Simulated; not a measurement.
# The cost of calculations on BaGa2S2

The system is a crystal of composition BaGa2S2. A run at the r²SCAN level (5 atoms, 4×8×8 k mesh) took 2.1 min, on 1 thread of an Intel Xeon at 2.5 GHz (Skylake/Cascade Lake). Every run below took under ten minutes.

Cell: 5 atoms, space group Cmmm, edges of 7.438, 4.618 and 4.618 Å, angles of 114.8°, 90° and 90°, 28.80 Å³ per atom. Single points with forces and stress, computed with an electronic-structure code. Settings: a 4×8×8 k mesh; no spin polarisation. Hardware for each run: 1 thread of an Intel Xeon at 2.5 GHz (Skylake/Cascade Lake).

| Method | Basis | Gap (eV) | Pressure (GPa) | Largest force (eV/Å) | Wall time | Notes |
| --- | --- | --- | --- | --- | --- | --- |
| PBE | PAW, 420 eV | none | 0.0 | 0.006 | 5.9 min | also bands on a path, DOS, Bader charges, populations and fields on a grid |
| r²SCAN | PAW, 500 eV | none | −1.1 | 0.249 | 2.1 min |  |

No ratio is drawn from the two times, since the runs differ in settings.

The r²SCAN run was launched with `dft run input.yaml --threads 1 --pin off --max-ram 2560MiB --backend cpu --events-out ev --progress --plain --runs-dir out`.

Times are wall-clock times, each measured once on a host shared with other jobs, which makes it rough. The times of the program are those of a development build of December 2026. The results hold for the settings shown, and need not be converged.
